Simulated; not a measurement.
# ZrHOCl3 at 3 levels of theory: results, times and hardware

ZrHOCl3 has 6 atoms, and is taken here with a charge of +1 and with spin multiplicity 2. A run at the PBE0-D4/def2-TZVP level (188 basis functions) needed 18 s, on 4 threads of an Arm Neoverse V1, building on an earlier run. Every run below took under a minute.

Neighbour distances: Zr–Cl 2.35 Å, Zr–O 1.89 Å, O–H 0.97 Å. Single points, computed with an electronic-structure code. Settings: def2-TZVP (188 functions); unrestricted; no search from other starts; core potential; started from an earlier run. Hardware for each run: 4 threads of an Arm Neoverse V1.
- PBE-D4: 13 s; energy −1502.86577 hartree
- r²SCAN-D4: 33 s; energy −1503.37930 hartree
- PBE0-D4: 18 s; energy −1502.92278 hartree

No ratio to PBE-D4 is drawn for r²SCAN-D4 or PBE0-D4, because of a start from an earlier run.

The PBE0-D4 run was launched with `dft run in.yaml --threads 4 --pin off --events-out ev --progress --plain --max-ram 3916MiB`.

Each time is the wall time of a single run on a host shared with other jobs, which makes it rough. The program was a development build of December 2026, and later builds may differ in speed. Results belong to these settings; their convergence is not shown here.
